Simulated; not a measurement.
# Hf8HO15 at 3 levels of theory: results, times and hardware

The system is a supercell of composition Hf8HO15. A run at the HSE06 level (24 atoms, 1×1×1 shifted k mesh) took 47 s, on 8 threads of an Intel Xeon 6975P-C (Granite Rapids), building on an earlier run.

Cell: 24 atoms, edges of 7.471, 6.784 and 7.336 Å, angles of 63.8°, 65.7° and 61.7°, 11.83 Å³ per atom. Single points with forces, computed with an electronic-structure code. Settings: a 1×1×1 shifted k mesh; spin-polarised; total moment held. Each run used 8 threads of an Intel Xeon 6975P-C (Granite Rapids).

| Method | Basis | Gap (eV) | Largest force (eV/Å) | Net moment (μB) | Wall time | Notes |
| --- | --- | --- | --- | --- | --- | --- |
| PBE | PAW (an earlier set), 550 eV | 0.50 | 0.032 | 1.00 | 4.9 s |  |
| r²SCAN | PAW (an earlier set), 500 eV | 0.69 | 0.179 | 1.00 | 9.5 s |  |
| HSE06 | PAW (an earlier set), 420 eV | 1.30 | 0.263 | 1.00 | 47 s | started from an earlier run; also populations, field gradients and analysis of states |

No ratio to PBE is drawn for r²SCAN or HSE06, since the runs differ in settings. At one k point in this cell, the results of HSE06 may be off.

The HSE06 run was launched with `dft run input.yaml --threads 8 --pin off --max-ram 18841MiB --backend cpu --events-out ev --progress --plain --runs-dir out`.

Each time is the wall time of a single run on a host shared with other jobs, which makes it rough. The program was a development build of December 2026, and later builds may differ in speed. With spin, its times can include a search for a lower state. Gaps lie between the cell's highest filled and lowest empty level on the k mesh. The 1×1×1 mesh is coarse, and a denser one would cost more. The results hold for the settings shown, and need not be converged.
